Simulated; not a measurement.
The cost of calculations on Na2Cl

Na2Cl has 3 atoms, and is taken here with a charge of +1 and with spin multiplicity 1. A run at the PBE0-D4/def2-TZVP level (101 basis functions) needed 0.60 s, on 4 threads of an Arm Neoverse V1, building on an earlier run. Every run below took under ten seconds.

Neighbour distances: Na–Cl 2.47 Å. Single points, computed with an electronic-structure code. Settings: def2-TZVP (101 functions); no search from other starts; started from an earlier run. Each one ran with 4 threads of an Arm Neoverse V1.

Method   Energy (hartree)  HOMO–LUMO gap (eV)  Wall time
PBE-D4   −784.30919        4.80                0.75 s
PBE0-D4  −784.37987        6.79                0.60 s

No ratio is drawn from the two times, because of a start from an earlier run.

The PBE0-D4 run was launched with:
    dft run in.yaml --threads 4 --pin off --events-out ev --progress --plain --max-ram 3916MiB

Each time is the wall time of a single run on a host shared with other jobs, which makes it rough. The times of the program are those of a development build of December 2026. Results belong to these settings; their convergence is not shown here.
